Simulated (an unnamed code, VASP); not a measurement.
# How long does HSE06 take for Si24CHO47?

The system is a supercell of composition Si24CHO47. A run at the HSE06 level (73 atoms, 1×1×1 k mesh) took 2.3 min in the unnamed code, on 8 threads of an Arm Neoverse V2, building on an earlier run.

Cell: 73 atoms, edges of 10.042, 10.042 and 11.019 Å, angles of 90°, 90° and 120°, 13.18 Å³ per atom. Single points with forces, computed with the unnamed code. Settings: a 1×1×1 k mesh; spin-polarised; total moment held. Each run used 8 threads of an Arm Neoverse V2.

| Method | Basis | Gap (eV) | Largest force (eV/Å) | Net moment (μB) | Wall time | Notes |
| --- | --- | --- | --- | --- | --- | --- |
| PBE | PAW (an earlier set), 420 eV | 1.88 | 0.005 | 1.00 | 4.5 s | started from an earlier run |
| r²SCAN | PAW (an earlier set), 500 eV | 2.80 | 0.323 | 1.00 | 23 s |  |
| HSE06 | PAW (an earlier set), 420 eV | 3.72 | 0.411 | 1.00 | 2.3 min | started from an earlier run; also populations, field gradients and analysis of states |

No ratio to PBE is drawn for r²SCAN or HSE06, since the runs differ in settings. The gap is 1.84 eV wider with HSE06 than with PBE.

The cell is the same as above. Single points with forces, stress and populations, computed with VASP 6.6.1. Settings: a 1×1×1 k mesh; spin-polarised; total moment held.

| Method | Basis | Pressure (GPa) | Largest force (eV/Å) | Net moment (μB) |
| --- | --- | --- | --- | --- |
| PBE | PAW (C, H, O, Si), 520 eV | 0.4 | 0.043 | 1.00 |
| r²SCAN | PAW (C, H, O, Si), 580 eV | −4.8 | 0.325 | 1.00 |

The HSE06 run was launched with `dft run input.yaml --threads 8 --pin off --max-ram 18841MiB --backend cpu --events-out ev --progress --plain --runs-dir out`.

Each time is the wall time of a single run on a host shared with other jobs, which makes it rough. The unnamed code was a development build of December 2026, and later builds may differ in speed. With spin, its times can include a search for a lower state. Gaps lie between the cell's highest filled and lowest empty level on the k mesh. The 1×1×1 mesh is coarse, and a denser one would cost more. Results belong to these settings; their convergence is not shown here.
